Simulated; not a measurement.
CH2KLiSSe: results and run times by method

CH2KLiSSe has 7 atoms, and is taken here as neutral and with spin multiplicity 1. A run at the CCSD(T)/def2-SVP level (107 basis functions) took 13 s, on 2 threads of an Arm Neoverse V1. Every run below took under a minute.

Neighbour distances include: C–Se 1.99 Å, Li–Se 2.32 Å, K–S 2.82 Å, K–C 2.96 Å. Single points, run with an electronic-structure code. Each one ran with 2 threads of an Arm Neoverse V1.

Method   Basis                       Energy (hartree)  Correlation energy (hartree)  HOMO–LUMO gap (eV)  Dipole (D)  Wall time  Notes
PBE0     def2-TZVPD (211 functions)  −3445.96713       –                             2.80                11.28       12 s       also forces
MP2      def2-TZVPP (201 functions)  −3443.96244       −0.83066                      –                   –           6.9 s      20 frozen orbitals
CCSD(T)  def2-SVP (107 functions)    −3443.17970       −0.60806                      –                   –           13 s       20 frozen orbitals

No ratio to PBE0/def2-TZVPD is drawn for MP2/def2-TZVPP or CCSD(T)/def2-SVP, since the runs differ in settings.

The CCSD(T)/def2-SVP run was launched with:
    dft run input.yaml --threads 2 --pin off --max-ram 4350MiB --events-out events.jsonl --progress --plain --runs-dir runs

Each time is the wall time of a single run on a shared host, where other jobs can slow it. The times of the program are those of a development build of December 2026. Unless noted, its times include a search for a lower state from other starts. The results hold for the settings shown, and need not be converged.
